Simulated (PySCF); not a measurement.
# C2H6AlNO at 5 levels of theory: results, times and hardware

C2H6AlNO (SMILES C#[N+][AlH2-][O]C) has 11 atoms, and is taken here as neutral and with spin multiplicity 1. An NMR calculation at the B3LYP/pcSseg-2 level (271 basis functions) finished in 31 s in PySCF, on 1 thread of an Arm Neoverse V1. Every run below took under a minute.

Neighbour distances include: Al–O 1.72 Å, Al–N 2.10 Å, C–O 1.38 Å, C–N 1.15 Å. NMR calculations, computed with PySCF 2.14.0 (with in-house routines). Settings: pcSseg-2 (271 functions); density fitting. Hardware for each run: 1 thread of an Arm Neoverse V1.
- OPBE: 42 s; mean C shielding 100.6 ppm, mean H shielding 27.29 ppm, HOMO–LUMO gap 3.10 eV
- PBE: 42 s; mean C shielding 93.6 ppm, mean H shielding 27.13 ppm, HOMO–LUMO gap 3.05 eV
- B3LYP: 31 s; mean C shielding 94.8 ppm, mean H shielding 27.55 ppm, HOMO–LUMO gap 5.05 eV
- PBE0: 31 s; mean C shielding 98.7 ppm, mean H shielding 27.42 ppm, HOMO–LUMO gap 5.55 eV
- WP04: 32 s; mean C shielding 88.6 ppm, mean H shielding 28.22 ppm, HOMO–LUMO gap 4.42 eV

With matching settings and hardware, B3LYP took about 0.73 times as long as PBE. A ratio under one can come from fewer iterations or a quieter host. No ratio to PBE is drawn for PBE0, because of possibly different loads on the hosts.

Times are wall-clock times, each measured once on a host shared with other jobs, which makes it rough. Results belong to these settings; their convergence is not shown here.
